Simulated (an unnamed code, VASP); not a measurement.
What PBE and HSE06 cost for NaAlSe2

The system is a crystal of composition NaAlSe2. A run at the HSE06 level (4 atoms, 6×6×2 k mesh) took 46 s in the unnamed code, on 4 threads of an Arm Neoverse N1.

Cell: 4 atoms, space group P3m1, edges of 4.063, 4.063 and 7.570 Å, angles of 90°, 90° and 120°, 27.05 Å³ per atom. Single points with forces and stress, computed with the unnamed code. Settings: no spin polarisation.

Method  Basis        k mesh  Gap (eV)  Pressure (GPa)  Largest force (eV/Å)  Wall time  Hardware                    Notes
PBE     PAW, 420 eV  6×6×2   0.09      1.3             0.223                 2.7 s      4 threads, Arm Neoverse N1  also fields on a grid
r²SCAN  PAW, 500 eV  6×6×4   0.53      0.0             0.004                 10 s       2 threads, Arm Neoverse V1
HSE06   PAW, 420 eV  6×6×2   0.90      0.1             0.038                 46 s       4 threads, Arm Neoverse N1

No ratio to PBE is drawn for r²SCAN or HSE06, since the runs differ in hardware or settings. From PBE to HSE06 the gap goes from 0.09 to 0.90 eV.

Another cell: 4 atoms, space group P3m1, edges of 4.202, 4.202 and 7.828 Å, angles of 90°, 90° and 120°, 29.92 Å³ per atom. Single points with forces and stress, run with VASP 6.6.1. Settings: no spin polarisation.

Method  Basis                        k mesh   Gap (eV)  Pressure (GPa)  Largest force (eV/Å)  Hardware                                                 Notes
PBE     PAW (Al, Na_pv, Se), 520 eV  12×12×4  0.02      −1.1            0.244                 1 MPI rank, Intel Xeon 6975P-C (Granite Rapids)
r²SCAN  PAW (Al, Na_pv, Se), 520 eV  12×12×4  0.42      −2.5            0.012                 1 MPI rank, Intel Xeon 6975P-C (Granite Rapids)
HSE06   PAW (Al, Na_pv, Se), 400 eV  6×6×2    0.80      −2.4            0.055                 1 MPI rank, Intel Xeon Platinum 8488C (Sapphire Rapids)  also fields on a grid

From PBE to r²SCAN the gap goes from 0.02 to 0.42 eV.

The HSE06 (unnamed code) run was launched with:
    dft run input.yaml --threads 4 --pin off --max-ram 3686MiB --backend cpu --events-out ev --progress --plain --runs-dir out

Times are wall-clock times, each measured once on a shared host, where other jobs can slow it. The times of the unnamed code are those of a development build of December 2026. Gaps are read on the k mesh, which can miss the band edges. Results belong to these settings; their convergence is not shown here.
